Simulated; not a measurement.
# The cost of calculations on GaNH2TeS

GaNH2TeS (SMILES [NH2][Ga]1[S][Te]1) has 6 atoms, and is taken here as neutral and with spin multiplicity 1. A run at the CCSD(T)/def2-SVP level (100 basis functions) finished in 43 s, on 1 thread of an AMD EPYC (Zen 3). Every run below took under a minute.

Neighbour distances include: Ga–Te 2.49 Å, Te–S 2.59 Å, Ga–S 2.18 Å, Ga–N 1.79 Å. Single points, run with an electronic-structure code. Settings: core potential. Each one ran with 1 thread of an AMD EPYC (Zen 3).
- PBE0 (def2-TZVPD, 214 functions; also forces): 44 s; energy −2646.69975 hartree, HOMO–LUMO gap 3.37 eV, dipole 3.49 D
- MP2 (def2-TZVPP, 199 functions; 19 frozen orbitals): 28 s; energy −2644.56958 hartree, correlation energy −1.06363 hartree
- CCSD(T) (def2-SVP, 100 functions; 19 frozen orbitals): 43 s; energy −2643.69893 hartree, correlation energy −0.66023 hartree

No ratio to PBE0/def2-TZVPD is drawn for MP2/def2-TZVPP or CCSD(T)/def2-SVP, since the runs differ in settings.

Another geometry was used too. Neighbour distances include: Ga–Te 2.53 Å, Te–S 2.62 Å, Ga–S 2.19 Å, Ga–N 1.84 Å. Single point, computed with an electronic-structure code. Settings: def2-SVP (100 functions); no search from other starts; core potential. r²SCAN-D4 took 9.0 s on 1 thread of an AMD EPYC (Zen 3). Result: energy −2646.72022 hartree.

The CCSD(T)/def2-SVP run was launched with `dft run input.yaml --threads 1 --pin off --max-ram 2610MiB --events-out events.jsonl --progress --plain --runs-dir runs`.

Times are wall-clock times, each measured once on a host shared with other jobs, which makes it rough. The program was a development build of December 2026, and later builds may differ in speed. Unless noted, its times include a search for a lower state from other starts. The results hold for the settings shown, and need not be converged.
